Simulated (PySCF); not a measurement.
# How long does ωB97X take for C2O4Pm?

C2O4Pm has 7 atoms, and is taken here with a charge of +1 and with spin multiplicity 1. A run at the ωB97X level (117 basis functions) took 12 s in PySCF, on 2 threads of an Intel Xeon Platinum 8488C (Sapphire Rapids), building on an earlier run.

Neighbour distances: Pm–O 2.05 Å, Pm–C 3.01 Å, C–O 1.18 to 1.37 Å, C–C 1.57 Å. Single points with forces, run with PySCF 2.14.0. Settings: Pm lcecp-1-SVP with ECP50, O def2-SVP, C def2-SVP (117 functions); density fitting; 4 f electrons in the core, outside the multiplicity; started from an earlier run. Each run used 2 threads of an Intel Xeon Platinum 8488C (Sapphire Rapids).
- BLYP: 11 s; energy −410.72447 hartree, HOMO–LUMO gap 1.93 eV
- ωB97X: 12 s; energy −410.69532 hartree, HOMO–LUMO gap 8.54 eV

No ratio is drawn from the two times, because of a start from an earlier run.

The ωB97X run was launched with `OMP_NUM_THREADS=2 python run.py`.

Each time is the wall time of a single run on a shared host, where other jobs can slow it. Results belong to these settings; their convergence is not shown here.
